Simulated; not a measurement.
CdCl2: results and run times by method

The system is a periodic cell of composition CdCl2. A run at the r²SCAN level (6 atoms, 4×4×4 k mesh) needed 18 s, on 1 thread of an AMD EPYC 9R14 (Zen 4), building on an earlier run.

Cell: 6 atoms, edges of 6.692, 6.692 and 7.029 Å, angles of 122.2°, 122.2° and 71.7°, 37.56 Å³ per atom. Single points, computed with an electronic-structure code. Settings: a 4×4×4 k mesh; no spin polarisation. Hardware for each run: 1 thread of an AMD EPYC 9R14 (Zen 4).

Method  Basis        Gap (eV)  Pressure (GPa)  Largest force (eV/Å)  Wall time  Notes
LDA     PAW, 420 eV  3.23      −2.7            0.531                 70 s       also forces, stress, bands on a path, DOS, Bader charges, populations and fields on a grid
PBE     PAW, 420 eV  3.52      0.0             0.012                 71 s       also forces, stress, bands on a path, DOS, Bader charges, populations and fields on a grid
r²SCAN  PAW, 500 eV  4.08      –               –                     18 s       started from an earlier run; also analysis of states

No ratio to PBE is drawn for r²SCAN, since the runs differ in settings.

The r²SCAN run was launched with:
    dft run input.yaml --threads 1 --pin off --max-ram 2560MiB --backend cpu --events-out ev --progress --plain --runs-dir out

Each time is the wall time of a single run on a host shared with other jobs, which makes it rough. The program was a development build of December 2026, and later builds may differ in speed. Gaps are read on the k mesh, which can miss the band edges. Results belong to these settings; their convergence is not shown here.
